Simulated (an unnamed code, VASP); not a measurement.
# TiCl3: results and run times by method

The system is a crystal of composition TiCl3. A run at the HSE06-D3(BJ) level (8 atoms, 6×6×6 k mesh) finished in 10 min in the unnamed code, on 8 threads of an Intel Xeon Platinum 8488C (Sapphire Rapids).

Cell: 8 atoms, space group R-3, edges of 6.802 Å, angles of 51.9°, 22.55 Å³ per atom. Single point with forces, stress and populations, computed with the unnamed code. Settings: plane waves to 420 eV with PAW; a 6×6×6 k mesh; spin-polarised. HSE06-D3(BJ) took 10 min on 8 threads of an Intel Xeon Platinum 8488C (Sapphire Rapids). Result: no gap, pressure −0.7 GPa, largest force 0.184 eV/Å.

Starting cell: 8 atoms, space group R-3, edges of 6.820 Å, angles of 53.3°, 23.66 Å³ per atom. Relaxation of cell and atoms, computed with VASP 6.6.1. Further output: populations. Settings: plane waves to 600 eV with PAW (Cl, Ti_sv); a 5×5×5 k mesh; spin-polarised; PBE-D3(BJ)+U (U = 1 eV on Ti). Result: relaxed volume 23.13 Å³/atom, no gap.

The HSE06-D3(BJ) run was launched with `dft run input.yaml --threads 8 --pin off --max-ram 24576MiB --backend cpu --events-out ev --progress --plain --runs-dir out`.

Each time is the wall time of a single run on a shared host, where other jobs can slow it. The times of the unnamed code are those of a development build of December 2026. With spin, its times can include a search for a lower state. Some runs may not have reached the lowest state. Results belong to these settings; their convergence is not shown here.
